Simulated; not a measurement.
# How long does r²SCAN take for C4H4FNS2?

C4H4FNS2 (SMILES CSc1ncsc1F) has 12 atoms, and is taken here as neutral and with spin multiplicity 1. A run at the r²SCAN-D4/def2-SVP level (140 basis functions) needed 0.64 s, on 4 threads of an AMD EPYC 9R45 (Zen 5). Every run below took under ten seconds.

Neighbour distances include: C–S 1.73 to 1.81 Å, C–F 1.33 Å, C–N 1.28 to 1.36 Å, C–C 1.37 Å. Single points, computed with an electronic-structure code. Hardware for each run: 4 threads of an AMD EPYC 9R45 (Zen 5).
- r²SCAN-D4 (def2-SVP, 140 functions; no search from other starts): 0.64 s; energy −1105.08797 hartree
- HF (STO-3G, 52 functions): 0.12 s; energy −1090.06380 hartree

No ratio is drawn from the two times, since the runs differ in settings.

The r²SCAN-D4/def2-SVP run was launched with `dft run input.yaml --threads 4 --pin off --max-ram 7830MiB --events-out events.jsonl --progress --plain --runs-dir runs`.

Each time is the wall time of a single run on a host shared with other jobs, which makes it rough. The times of the program are those of a development build of December 2026. Unless noted, its times include a search for a lower state from other starts. The results hold for the settings shown, and need not be converged.
